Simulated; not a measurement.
# What PBE and HSE06 cost for Ga4Sb3P

The system is a crystal of composition Ga4Sb3P. A run at the HSE06 level (8 atoms, 4×2×4 k mesh) finished in 4.4 min, on 4 threads of an Arm Neoverse V1.

Cell: 8 atoms, space group Pmm2, edges of 4.219, 8.443 and 5.943 Å, angles of 90°, 26.46 Å³ per atom. Single points with forces, stress and bands on a path, run with an electronic-structure code. Settings: no spin polarisation. Hardware for each run: 4 threads of an Arm Neoverse V1.

| Method | Basis | k mesh | Gap (eV) | Pressure (GPa) | Largest force (eV/Å) | Wall time | Notes |
| --- | --- | --- | --- | --- | --- | --- | --- |
| PBE | PAW, 420 eV | 6×4×4 | none | 2.1 | 0.090 | 34 s |  |
| r²SCAN | PAW, 500 eV | 6×4×4 | 0.35 | 0.0 | 0.002 | 35 s | also fields on a grid |
| HSE06 | PAW, 420 eV | 4×2×4 | 0.71 | 0.3 | 0.040 | 4.4 min | also fields on a grid |

No ratio to PBE is drawn for r²SCAN or HSE06, since the runs differ in settings.

Starting cell: 8 atoms, space group Pmm2, edges of 4.271, 8.550 and 6.020 Å, angles of 90°, 27.48 Å³ per atom. Relaxation of cell and atoms, run with an electronic-structure code. Settings: plane waves to 500 eV with PAW; a 6×4×4 k mesh; no spin polarisation. r²SCAN took 2.1 min on 4 threads of an Arm Neoverse V1. Result: relaxed volume 26.46 Å³/atom, gap 0.35 eV.

The HSE06 run was launched with `dft run input.yaml --threads 4 --pin off --max-ram 6451MiB --backend cpu --events-out ev --progress --plain --runs-dir out`.

Times are wall-clock times, each measured once on a shared host, where other jobs can slow it. The times of the program are those of a development build of December 2026. Gaps are read on the k mesh, which can miss the band edges. Results belong to these settings; their convergence is not shown here.
